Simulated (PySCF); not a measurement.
C2H5O2 at 6 levels of theory: results, times and hardware

C2H5O2 (SMILES O[CH-]CO) has 9 atoms, and is taken here with a charge of −1 and with spin multiplicity 1. A run at the PBE0-D3(BJ)/ma-def2-TZVP level (170 basis functions) finished in 3.2 s in PySCF, on 1 thread of an Intel Xeon 6975P-C (Granite Rapids). Every run below took under a minute.

Neighbour distances: C–O 1.45 to 1.46 Å, C–C 1.48 Å, O–H 0.95 to 0.97 Å, C–H 1.11 to 1.12 Å. Single points, computed with PySCF 2.14.0 (with in-house routines). Settings: ma-def2-TZVP (170 functions); density fitting. Hardware for each run: 1 thread of an Intel Xeon 6975P-C (Granite Rapids).

Method            Energy (hartree)  HOMO–LUMO gap (eV)  Wall time
BLYP-D3(BJ)       −229.65597        1.70                7.3 s
BP86-D3(BJ)       −229.72262        1.94                7.3 s
r²SCAN-D3(BJ)     −229.57984        2.22                11 s
B97-2             −229.61839        2.87                3.3 s
CAM-B3LYP-D3(BJ)  −229.61731        4.79                3.9 s
PBE0-D3(BJ)       −229.44967        3.08                3.2 s

On like hardware and at like settings, PBE0-D3(BJ) took about 0.43 times as long as BLYP-D3(BJ). A ratio under one can come from fewer iterations or a quieter host. No ratio to BLYP-D3(BJ) is drawn for r²SCAN-D3(BJ), since the runs differ in settings. The highest filled level lies above zero in at least one run, where the extra charge is then held only by the finite basis.

Times are wall-clock times, each measured once on a host shared with other jobs, which makes it rough. Results belong to these settings; their convergence is not shown here.
